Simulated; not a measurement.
# C5H2ClN3 at 2 levels of theory: results, times and hardware

C5H2ClN3 (SMILES N#Cc1cnc(Cl)cn1) has 11 atoms, and is taken here as neutral and with spin multiplicity 3, which need not be its ground state. A run at the PBE0/def2-SVPD level (203 basis functions) needed 89 s, on 2 threads of an Intel Xeon at 2.7 GHz. Every run below took under five minutes.

Neighbour distances: C–Cl 1.74 Å, C–N 1.16 to 1.34 Å, C–C 1.41 to 1.44 Å, C–H 1.09 Å. Single point, computed with an electronic-structure code. Settings: def2-SVPD (203 functions); unrestricted. PBE0 took 89 s on 2 threads of an Intel Xeon at 2.7 GHz. Result: energy −815.08343 hartree.

Another geometry was used too. Neighbour distances: C–Cl 1.71 Å, C–N 1.14 to 1.34 Å, C–C 1.40 to 1.42 Å, C–H 1.08 Å. Single point, computed with an electronic-structure code. Settings: def2-SVP (140 functions); unrestricted; no search from other starts. r²SCAN-D4 took 6.3 s on 2 threads of an Intel Xeon at 2.7 GHz. Result: energy −815.40202 hartree.

The PBE0/def2-SVPD run was launched with `dft run input.yaml --threads 2 --pin off --max-ram 5220MiB --events-out events.jsonl --progress --plain --runs-dir runs`.

Each time is the wall time of a single run on a host shared with other jobs, which makes it rough. The times of the program are those of a development build of December 2026. Unless noted, its times include a search for a lower state from other starts. The results hold for the settings shown, and need not be converged.
